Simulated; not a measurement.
# How long does CCSD(T) take for LiBHOCl?

LiBHOCl (SMILES O[B+][Li-][Cl]) has 5 atoms, and is taken here as neutral and with spin multiplicity 1. A run at the CCSD(T)/def2-TZVPP level (137 basis functions) finished in 23 s, on 1 thread of an Arm Neoverse V1. Every run below took under a minute.

Neighbour distances: Li–Cl 2.06 Å, B–O 1.21 Å, Li–B 2.15 Å, O–H 0.95 Å. Single points, run with an electronic-structure code. Each run used 1 thread of an Arm Neoverse V1.
- r²SCAN-D4 (def2-SVP, 60 functions; no search from other starts): 1.7 s; energy −568.12554 hartree
- HF (STO-3G, 25 functions): 0.12 s; energy −560.77846 hartree

No ratio is drawn from the two times, since the runs differ in settings.

Another geometry was used too. Neighbour distances: Li–Cl 2.12 Å, B–O 1.29 Å, Li–B 2.17 Å, O–H 0.97 Å. Single point, run with an electronic-structure code. Settings: def2-TZVPP (137 functions). CCSD(T) (7 frozen orbitals) took 23 s on 1 thread of an Arm Neoverse V1. Result: energy −567.82024 hartree, correlation energy −0.60508 hartree.

The CCSD(T)/def2-TZVPP run was launched with `dft run input.yaml --threads 1 --pin off --max-ram 2610MiB --events-out events.jsonl --progress --plain --runs-dir runs`.

Times are wall-clock times, each measured once on a shared host, where other jobs can slow it. The program was a development build of December 2026, and later builds may differ in speed. Unless noted, its times include a search for a lower state from other starts. The results hold for the settings shown, and need not be converged.
